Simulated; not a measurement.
The cost of calculations on NiF

NiF has 2 atoms, and is taken here as neutral and with spin multiplicity 2. A run at the CCSDT(Q)/def2-TZVPP level (95 basis functions) finished in 95 s, on one NVIDIA H100 GPU and 2 threads of an AMD EPYC 7R13 (Zen 3).

Neighbour distances: Ni–F 1.77 Å. Single points, run with an electronic-structure code. Settings: def2-TZVPP (95 functions); unrestricted.

Method    Energy (hartree)  Correlation energy (hartree)  Wall time  Hardware                                            Notes
PBE       −1607.88007       –                             13 s       1 × NVIDIA H100 + 2 threads, AMD EPYC 7R13 (Zen 3)
r²SCAN    −1608.14821       –                             4.9 s      1 × NVIDIA H100 + 2 threads, AMD EPYC 7R13 (Zen 3)
HF        −1606.35285       –                             18 s       1 thread, AMD EPYC 7R13 (Zen 3)
B3LYP     −1608.25461       –                             3.3 s      1 × NVIDIA H100 + 2 threads, AMD EPYC 7R13 (Zen 3)
HSE06     −1607.86235       –                             2.4 s      1 × NVIDIA H100 + 2 threads, AMD EPYC 7R13 (Zen 3)
PBE0      −1607.87039       –                             2.4 s      1 × NVIDIA H100 + 2 threads, AMD EPYC 7R13 (Zen 3)
B2PLYP    −1607.85599       –                             4.3 s      1 × NVIDIA H100 + 2 threads, AMD EPYC 7R13 (Zen 3)  10 frozen orbitals
RPA@PBE   −1607.17908       −0.96803                      6.5 s      1 × NVIDIA H100 + 2 threads, AMD EPYC 7R13 (Zen 3)  10 frozen orbitals
CCSD(T)   −1606.94903       −0.64661                      36 s       1 × NVIDIA H100 + 2 threads, AMD EPYC 7R13 (Zen 3)  10 frozen orbitals
CCSDT(Q)  −1606.94960       −0.64718                      95 s       1 × NVIDIA H100 + 2 threads, AMD EPYC 7R13 (Zen 3)  10 frozen orbitals

No ratio to PBE is drawn for the higher levels, because of searches for a lower state. Some correlated runs don't start from the lowest Hartree–Fock determinant. ⟨S²⟩ of the unrestricted determinant reaches 1.73, against 0.75 for a pure spin state. CCSDT(Q) lies 0.57 millihartree below CCSD(T).

Neighbour distances at the start: Ni–F 1.72 Å. Geometry optimisations, computed with an electronic-structure code.

Method   Basis           Energy (hartree)  Correlation energy (hartree)  Wall time  Hardware                                              Notes
MP2      aug-cc-pVTZ-DK  −1619.29035       −0.59957                      36 s       8 threads, Intel Xeon Platinum 8259CL (Cascade Lake)  10 frozen orbitals; unrestricted; scalar-relativistic
CCSD(T)  aug-cc-pVTZ     −1607.01110       −0.68275                      16 min     8 threads, Arm Neoverse N1                            10 frozen orbitals; restricted open-shell

No ratio is drawn from the two times, since the runs differ in hardware and settings. ⟨S²⟩ of the unrestricted determinant reaches 1.73, against 0.75 for a pure spin state.

Neighbour distances at the start: Ni–F 1.73 Å. Geometry optimisations, run with an electronic-structure code. Settings: x2c-TZVPPall (95 functions); unrestricted.

Method  Energy (hartree)  Dipole (D)  Wall time  Hardware                                                Notes
PBE     −1620.26754       3.84        28 s       4 threads, Intel Xeon Platinum 8488C (Sapphire Rapids)
r²SCAN  −1620.51511       3.87        44 s       4 threads, Intel Xeon Platinum 8488C (Sapphire Rapids)
PBE0    −1620.23956       4.61        5.0 s      4 threads, AMD EPYC 9R45 (Zen 5)
B2PLYP  −1620.32124       –           29 s       4 threads, Arm Neoverse V2                              6 frozen orbitals

No ratio to PBE is drawn for r²SCAN, PBE0 or B2PLYP, because of different hardware or possibly different numbers of steps. ⟨S²⟩ of the unrestricted determinant reaches 1.54, against 0.75 for a pure spin state.

The CCSDT(Q)/def2-TZVPP run was launched with:
    dft run in.yaml --threads 2 --pin off --events-out ev --progress --plain --max-ram 24576MiB --backend cuda --devices 0, --max-vram 18GiB

Times are wall-clock times, each measured once on a shared host, where other jobs can slow it. Other jobs may have used the GPU too. The times of the program are those of a development build of December 2026. Unless noted, its times include a search for a lower state from other starts. The results hold for the settings shown, and need not be converged.
